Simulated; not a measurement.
What PBE and CCSD(T) cost for BSiH6O2F

BSiH6O2F has 11 atoms, and is taken here as neutral and with spin multiplicity 1. A run at the CCSD(T)/def2-TZVPP level (250 basis functions) took 81 s, on 8 threads of an Arm Neoverse V1. Every run below took under five minutes.

Neighbour distances: B–F 1.33 Å, B–O 1.35 to 1.36 Å, Si–H 1.48 to 1.49 Å, O–H 0.96 Å. No bond of normal length joins BH2O2F and SiH4, which come within 2.03 Å. The geometry need not be a minimum. Single points, run with an electronic-structure code. Each run used 8 threads of an Arm Neoverse V1.

Method     Basis                       Energy (hartree)  Correlation energy (hartree)  HOMO–LUMO gap (eV)  Wall time  Notes
LDA        def2-TZVPP (250 functions)  −565.33500        –                             –                   0.70 s
PBE-D4     def2-TZVPP (250 functions)  −568.07934        –                             –                   1.2 s
B97M-V     def2-TZVPP (250 functions)  −568.38840        –                             –                   3.8 s
r²SCAN-D4  def2-TZVPP (250 functions)  −568.37426        –                             –                   1.9 s
HF         STO-3G (35 functions)       −559.32129        –                             –                   0.10 s
B3LYP-D4   def2-TZVPP (250 functions)  −568.57887        –                             –                   1.4 s
PBE0-D4    def2-TZVPP (250 functions)  −568.11857        –                             10.05               1.4 s
ωB97M-V    def2-TZVPP (250 functions)  −568.42069        –                             –                   3.8 s
PBE-QIDH   def2-TZVPP (250 functions)  −567.99879        –                             –                   2.7 s      9 frozen orbitals
MP2        def2-QZVPP (478 functions)  −567.65235        −1.04726                      –                   9.5 s      9 frozen orbitals
RPA@PBE    def2-TZVPP (250 functions)  −568.07568        −1.55642                      –                   2.7 s      9 frozen orbitals
CCSD(T)    def2-TZVPP (250 functions)  −567.61773        −1.03486                      –                   81 s       9 frozen orbitals

On like hardware and at like settings, PBE-QIDH/def2-TZVPP took about 2.1 times as long as PBE-D4/def2-TZVPP, RPA@PBE/def2-TZVPP about 2.2 times and CCSD(T)/def2-TZVPP about 64 times. No ratio to PBE-D4/def2-TZVPP is drawn for MP2/def2-QZVPP, since the runs differ in settings.

The CCSD(T)/def2-TZVPP run was launched with:
    dft run in.yaml --threads 8 --pin off --events-out ev --progress --plain --max-ram 19148MiB

Times are wall-clock times, each measured once on a host shared with other jobs, which makes it rough. The program was a development build of December 2026, and later builds may differ in speed. Unless noted, its times include a search for a lower state from other starts. The results hold for the settings shown, and need not be converged.
